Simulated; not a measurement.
# How long does CCSD(T) take for CH5BSe2?

CH5BSe2 (SMILES CB([SeH])[SeH]) has 9 atoms, and is taken here as neutral and with spin multiplicity 1. A run at the CCSD(T)/def2-TZVPP level (228 basis functions) finished in 2.5 min, on 4 threads of an Arm Neoverse V2.

Neighbour distances: B–Se 1.94 Å, B–C 1.56 Å, Se–H 1.47 Å, C–H 1.09 to 1.10 Å. Single points, computed with an electronic-structure code. Hardware for each run: 4 threads of an Arm Neoverse V2.

| Method | Basis | Energy (hartree) | Correlation energy (hartree) | HOMO–LUMO gap (eV) | Dipole (D) | Wall time | Notes |
| --- | --- | --- | --- | --- | --- | --- | --- |
| LDA | def2-TZVPP (228 functions) | −4861.63441 | – | 4.09 | – | 1.0 s |  |
| BLYP-D4 | def2-TZVPP (228 functions) | −4869.19825 | – | 4.16 | – | 1.6 s |  |
| B97M-V | def2-TZVPP (228 functions) | −4868.29276 | – | 4.80 | – | 8.5 s |  |
| r²SCAN-D4 | def2-TZVPP (228 functions) | −4869.09181 | – | 4.68 | 1.89 | 4.1 s | also forces |
| HSE06-D4 | def2-TZVPP (228 functions) | −4868.50796 | – | 5.31 | – | 2.9 s |  |
| PBE0-D4 | def2-TZVPP (228 functions) | −4868.50686 | – | 6.08 | – | 2.8 s |  |
| r²SCANh-D4 | def2-TZVPP (228 functions) | −4869.08393 | – | 5.37 | – | 4.4 s |  |
| PBE-QIDH | def2-TZVPP (228 functions) | −4867.85764 | – | – | – | 4.6 s | 20 frozen orbitals |
| MP2 | def2-QZVPP (442 functions) | −4866.78404 | −1.45599 | – | – | 19 s | 20 frozen orbitals |
| RPA@PBE | def2-TZVPP (228 functions) | −4866.49613 | −1.32184 | – | – | 4.0 s | 20 frozen orbitals |
| CCSD(T) | def2-TZVPP (228 functions) | −4866.12821 | −0.89742 | – | – | 2.5 min | 20 frozen orbitals |

At the same numerical settings on the same kind of machine, PBE-QIDH/def2-TZVPP took about 4.6 times as long as LDA/def2-TZVPP, RPA@PBE/def2-TZVPP about 4.0 times and CCSD(T)/def2-TZVPP about 150 times. No ratio to LDA/def2-TZVPP is drawn for r²SCAN-D4/def2-TZVPP or MP2/def2-QZVPP, since the runs differ in settings.

Another geometry was used too. Neighbour distances: B–Se 1.93 to 1.94 Å, B–C 1.56 Å, Se–H 1.47 Å, C–H 1.09 Å. Single points, computed with an electronic-structure code.

| Method | Basis | Energy (hartree) | Correlation energy (hartree) | HOMO–LUMO gap (eV) | Dipole (D) | Wall time | Hardware | Notes |
| --- | --- | --- | --- | --- | --- | --- | --- | --- |
| PBE-D4 | def2-TZVPP (228 functions) | −4868.33915 | – | 4.18 | 0.89 | 3.9 s | 2 threads, AMD EPYC 7R13 (Zen 3) | also forces |
| MP2 | def2-QZVPP (442 functions) | −4866.78516 | −1.45557 | – | – | 4.9 s | 1 × NVIDIA H100 + 2 threads, AMD EPYC 7R13 (Zen 3) | 20 frozen orbitals |
| CCSD(T) | def2-TZVPP (228 functions) | −4866.12939 | −0.89705 | – | – | 2.4 s | 1 × NVIDIA H100 + 2 threads, AMD EPYC 7R13 (Zen 3) | 20 frozen orbitals |

No ratio to PBE-D4/def2-TZVPP is drawn for MP2/def2-QZVPP or CCSD(T)/def2-TZVPP, since the runs differ in hardware and settings.

Neighbour distances at the start: B–Se 1.92 Å, B–C 1.58 Å, Se–H 1.44 Å, C–H 1.09 Å. Geometry optimisation, computed with an electronic-structure code. Settings: def2-TZVP (188 functions). PBE0-D4 took 50 s on one NVIDIA H100 GPU and 2 threads of an AMD EPYC 7R13 (Zen 3). Result: energy −4868.50621 hartree, dipole 1.00 D.

The CCSD(T)/def2-TZVPP (CPU) run was launched with `dft run in.yaml --threads 4 --pin off --events-out ev --progress --plain --max-ram 10444MiB`.

Times are wall-clock times, each measured once on a host shared with other jobs, which makes it rough. Other jobs may have used the GPU too. The program was a development build of December 2026, and later builds may differ in speed. Unless noted, its times include a search for a lower state from other starts. The results hold for the settings shown, and need not be converged.
